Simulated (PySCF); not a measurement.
# C4H8NO3S at 3 levels of theory: results, times and hardware

C4H8NO3S (SMILES [H]N=CC(C)(C)S(=O)(=O)[O-]) has 17 atoms, and is taken here with a charge of −1 and with spin multiplicity 1. An NMR calculation at the PBE0/pcSseg-1 level (200 basis functions) took 33 s in PySCF, on 1 thread of an Arm Neoverse V2. Every run below took under a minute.

Neighbour distances include: S–O 1.45 to 1.46 Å, C–S 1.89 Å, C–N 1.27 Å, C–C 1.46 to 1.51 Å. NMR calculations, computed with PySCF 2.14.0 (with in-house routines). Settings: density fitting. Each run used 1 thread of an Arm Neoverse V2.

| Method | Basis | Mean C shielding (ppm) | Mean H shielding (ppm) | HOMO–LUMO gap (eV) | Wall time | Notes |
| --- | --- | --- | --- | --- | --- | --- |
| PBE0 | pcSseg-1 (200 functions) | 114.3 | 28.39 | 6.08 | 33 s | also field gradients |
| X3LYP | pcSseg-1 (200 functions) | 108.5 | 28.50 | 5.72 | 30 s |  |
| ωB97X | pcSseg-0 (101 functions) | 122.5 | 29.81 | 10.64 | 16 s | also field gradients |

No ratio to PBE0/pcSseg-1 is drawn for X3LYP/pcSseg-1 or ωB97X/pcSseg-0, since the runs differ in settings.

Times are wall-clock times, each measured once on a shared host, where other jobs can slow it. The results hold for the settings shown, and need not be converged.
